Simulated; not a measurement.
# How long does r²SCAN take for TiO3?

The system is a crystal of composition TiO3. A relaxation of cell and atoms at the r²SCAN level (8 atoms, 6×6×4 k mesh) needed 80 s, on 2 threads of an Intel Xeon Platinum 8259CL (Cascade Lake). Every run below took under five minutes.

Starting cell: 8 atoms, space group P2_1/m, edges of 4.234, 2.980 and 7.551 Å, angles of 90°, 97.4° and 90°, 11.81 Å³ per atom. Relaxation of cell and atoms, run with an electronic-structure code. Settings: plane waves to 500 eV with PAW; a 6×6×4 k mesh; no spin polarisation. r²SCAN took 80 s on 2 threads of an Intel Xeon Platinum 8259CL (Cascade Lake). Result: relaxed volume 10.36 Å³/atom, gap 2.89 eV.

Starting cell: 8 atoms, space group P2_1/m, edges of 4.148, 2.941 and 7.423 Å, angles of 90°, 97.1° and 90°, 11.23 Å³ per atom. Relaxation of cell and atoms, run with an electronic-structure code. Settings: plane waves to 420 eV with PAW; a 6×6×4 k mesh; no spin polarisation. PBEsol took 56 s on 2 threads of an Arm Neoverse V2. Result: relaxed volume 10.73 Å³/atom, gap 2.47 eV.

The r²SCAN run was launched with `dft run input.yaml --threads 2 --pin off --max-ram 5120MiB --backend cpu --events-out ev --progress --plain --runs-dir out`.

Each time is the wall time of a single run on a host shared with other jobs, which makes it rough. The times of the program are those of a development build of December 2026. Gaps are read on the k mesh, which can miss the band edges. Results belong to these settings; their convergence is not shown here.
